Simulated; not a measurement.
# Timings for CBF: r²SCAN, B3LYP and more

CBF (SMILES B#CF) has 3 atoms, and is taken here as neutral and with spin multiplicity 1. A geometry optimisation at the B3LYP-D4/def2-SVPD level (63 basis functions) took 10 s, on 1 thread of an AMD EPYC 7R43 (Zen 3). Every run below took under a minute.

Neighbour distances: C–F 1.31 Å, B–C 1.31 Å. Single points, computed with an electronic-structure code. Each one ran with 1 thread of an AMD EPYC (Zen 3).

| Method | Basis | Energy (hartree) | Wall time | Notes |
| --- | --- | --- | --- | --- |
| r²SCAN-D4 | def2-SVP (42 functions) | −162.29924 | 2.0 s | no search from other starts |
| HF | STO-3G (15 functions) | −159.47619 | 0.88 s |  |

No ratio is drawn from the two times, since the runs differ in settings.

Neighbour distances at the start: C–F 1.30 Å, B–C 1.46 Å. Geometry optimisation, computed with an electronic-structure code. Settings: def2-SVPD (63 functions). B3LYP-D4 took 10 s on 1 thread of an AMD EPYC 7R43 (Zen 3). Result: energy −162.41379 hartree, dipole 0.87 D.

The B3LYP-D4/def2-SVPD run was launched with `dft run input.yaml --threads 1 --pin off --max-ram 2048MiB --backend cpu --events-out ev --progress --plain --runs-dir out`.

Times are wall-clock times, each measured once on a host shared with other jobs, which makes it rough. The times of the program are those of a development build of December 2026. Unless noted, its times include a search for a lower state from other starts. The results hold for the settings shown, and need not be converged.
